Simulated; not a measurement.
# The cost of calculations on CH3NSe

CH3NSe (SMILES N=C[SeH]) has 6 atoms, and is taken here as neutral and with spin multiplicity 1. A run at the CCSD(T)/def2-TZVPP level (152 basis functions) finished in 23 s, on 2 threads of an Arm Neoverse V2. Every run below took under a minute.

Neighbour distances include: C–Se 1.90 Å, C–N 1.26 Å, Se–H 1.47 Å, N–H 1.02 Å. Single points, computed with an electronic-structure code. Hardware for each run: 2 threads of an Arm Neoverse V2.

| Method | Basis | Energy (hartree) | Correlation energy (hartree) | HOMO–LUMO gap (eV) | Dipole (D) | Wall time | Notes |
| --- | --- | --- | --- | --- | --- | --- | --- |
| LDA | def2-TZVPP (152 functions) | −2491.98889 | – | 4.35 | – | 0.75 s |  |
| BLYP-D4 | def2-TZVPP (152 functions) | −2496.24328 | – | 4.40 | – | 1.1 s |  |
| B97M-V | def2-TZVPP (152 functions) | −2495.77896 | – | 5.01 | – | 4.6 s |  |
| r²SCAN-D4 | def2-TZVPP (152 functions) | −2496.16118 | – | 4.87 | 2.56 | 2.9 s | also forces |
| HSE06-D4 | def2-TZVPP (152 functions) | −2495.83052 | – | 5.79 | – | 1.8 s |  |
| PBE0-D4 | def2-TZVPP (152 functions) | −2495.83264 | – | 6.57 | – | 1.5 s |  |
| ωB97X-V | def2-TZVPP (152 functions) | −2495.97231 | – | 11.11 | – | 4.2 s |  |
| PBE-QIDH | def2-TZVPP (152 functions) | −2495.49484 | – | – | – | 2.8 s | 11 frozen orbitals |
| MP2 | def2-QZVPP (293 functions) | −2494.93320 | −0.96615 | – | – | 9.0 s | 11 frozen orbitals |
| RPA@PBE | def2-TZVPP (152 functions) | −2494.87465 | −1.00122 | – | – | 2.7 s | 11 frozen orbitals |
| CCSD(T) | def2-TZVPP (152 functions) | −2494.60008 | −0.68492 | – | – | 23 s | 11 frozen orbitals |

On like hardware and at like settings, PBE-QIDH/def2-TZVPP took about 2.4 times as long as BLYP-D4/def2-TZVPP, RPA@PBE/def2-TZVPP about 2.3 times and CCSD(T)/def2-TZVPP about 20 times. No ratio to BLYP-D4/def2-TZVPP is drawn for r²SCAN-D4/def2-TZVPP or MP2/def2-QZVPP, since the runs differ in settings.

The CCSD(T)/def2-TZVPP run was launched with `dft run in.yaml --threads 2 --pin off --events-out ev --progress --plain --max-ram 4352MiB`.

Each time is the wall time of a single run on a shared host, where other jobs can slow it. The times of the program are those of a development build of December 2026. Unless noted, its times include a search for a lower state from other starts. The results hold for the settings shown, and need not be converged.
